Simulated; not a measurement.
# CH3BCl2: results and run times by method

CH3BCl2 (SMILES ClBCCl) has 7 atoms, and is taken here as neutral and with spin multiplicity 1. A run at the CCSD(T)/def2-TZVPP level (188 basis functions) finished in 48 s, on 2 threads of an Arm Neoverse V1. Every run below took under a minute.

Neighbour distances include: C–Cl 1.80 Å, B–Cl 1.74 Å, B–C 1.56 Å, C–H 1.09 Å. Single points, run with an electronic-structure code. Each one ran with 2 threads of an Arm Neoverse V1.

| Method | Basis | Energy (hartree) | Correlation energy (hartree) | HOMO–LUMO gap (eV) | Dipole (D) | Wall time | Notes |
| --- | --- | --- | --- | --- | --- | --- | --- |
| BLYP-D4 | def2-TZVPP (188 functions) | −985.21292 | – | 4.52 | – | 2.3 s |  |
| PBE-D4 | def2-TZVPP (188 functions) | −984.77411 | – | – | – | 2.1 s |  |
| B97M-V | def2-TZVPP (188 functions) | −985.01727 | – | 5.22 | – | 9.5 s |  |
| r²SCAN-D4 | def2-TZVPP (188 functions) | −985.14144 | – | – | – | 4.4 s |  |
| HF | x2c-TZVPPall (188 functions) | −986.22466 | – | – | 1.97 | 1.3 s | density fitting; also forces |
| HSE06-D4 | def2-TZVPP (188 functions) | −984.84075 | – | 6.02 | – | 3.2 s |  |
| PBE0-D4 | def2-TZVPP (188 functions) | −984.86077 | – | 6.81 | – | 3.0 s |  |
| ωB97M-V | def2-TZVPP (188 functions) | −985.16353 | – | – | – | 9.0 s |  |
| B2PLYP | def2-TZVPP (188 functions) | −984.92000 | – | – | – | 4.8 s | 12 frozen orbitals |
| MP2 | def2-QZVPP (344 functions) | −984.11501 | −0.70551 | – | – | 15 s | 12 frozen orbitals |
| RPA@PBE | def2-TZVPP (188 functions) | −984.42925 | −1.09218 | – | – | 4.2 s | 12 frozen orbitals |
| CCSD(T) | def2-TZVPP (188 functions) | −984.11005 | −0.72876 | – | – | 48 s | 12 frozen orbitals |

On like hardware and at like settings, B2PLYP/def2-TZVPP took about 2.3 times as long as PBE-D4/def2-TZVPP, RPA@PBE/def2-TZVPP about 2.0 times and CCSD(T)/def2-TZVPP about 23 times. No ratio to PBE-D4/def2-TZVPP is drawn for MP2/def2-QZVPP, since the runs differ in settings.

The CCSD(T)/def2-TZVPP run was launched with `dft run in.yaml --threads 2 --pin off --events-out ev --progress --plain --max-ram 4352MiB`.

Times are wall-clock times, each measured once on a host shared with other jobs, which makes it rough. The times of the program are those of a development build of December 2026. Unless noted, its times include a search for a lower state from other starts. The results hold for the settings shown, and need not be converged.
